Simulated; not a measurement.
AgCuO2: results and run times by method

The system is a periodic cell of composition AgCuO2. A relaxation of cell and atoms at the r²SCAN level (8 atoms, 4×7×3 k mesh) took 1.7 min, on 2 threads of an Intel Xeon Platinum 8259CL (Cascade Lake).

Starting cell: 8 atoms, edges of 5.866, 2.806 and 6.077 Å, angles of 90°, 108.1° and 90°, 11.88 Å³ per atom. Relaxations of cell and atoms, run with an electronic-structure code. Settings: a 4×7×3 k mesh; no spin polarisation. Each one ran with 2 threads of an Intel Xeon Platinum 8259CL (Cascade Lake).

Method  Basis                         Relaxed volume (Å³/atom)  Gap (eV)  Wall time
PBE     PAW (an earlier set), 420 eV  13.42                     none      2.3 min
PBEsol  PAW (an earlier set), 420 eV  11.95                     none      2.0 min
r²SCAN  PAW (an earlier set), 500 eV  12.06                     0.08      1.7 min

No ratio to PBE is drawn for r²SCAN, since the runs differ in settings.

The r²SCAN run was launched with:
    dft run input.yaml --threads 2 --pin off --max-ram 5632MiB --backend cpu --events-out ev --progress --plain --runs-dir out

Times are wall-clock times, each measured once on a host shared with other jobs, which makes it rough. The program was a development build of December 2026, and later builds may differ in speed. Gaps are read on the k mesh, which can miss the band edges. Results belong to these settings; their convergence is not shown here.
